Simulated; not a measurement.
Timings for C27H24N2: PBE and PBE0

C27H24N2 (SMILES CN(C)c1ccc(C=Cc2ccc(C=Cc3ccc(C=CC#N)cc3)cc2)cc1) has 53 atoms, and is taken here as neutral and with spin multiplicity 3, which need not be its ground state. A run at the PBE0-D4/def2-TZVP level (1043 basis functions) took 30 s, on one NVIDIA H100 GPU and 2 threads of an AMD EPYC 7R13 (Zen 3). Every run below took under a minute.

Neighbour distances: C–N 1.18 to 1.45 Å, C–C 1.37 to 1.46 Å, C–H 1.10 to 1.11 Å. Single points, computed with an electronic-structure code. Settings: def2-TZVP (1043 functions); unrestricted; no search from other starts; density fitting. Hardware for each run: one NVIDIA H100 GPU and 2 threads of an AMD EPYC 7R13 (Zen 3).

Method   Energy (hartree)  Wall time  Notes
PBE-D4   −1151.71578       13 s       started from an earlier run
PBE0-D4  −1151.78283       30 s

No cost ratio is given, since the runs differ in settings.

The PBE0-D4 run was launched with:
    dft run in.yaml --threads 2 --pin off --events-out ev --progress --plain --max-ram 32768MiB --backend cuda --devices 0, --max-vram 18GiB

Each time is the wall time of a single run on a host shared with other jobs, which makes it rough. Other jobs may have used the GPU too. The times of the program are those of a development build of December 2026. The results hold for the settings shown, and need not be converged.
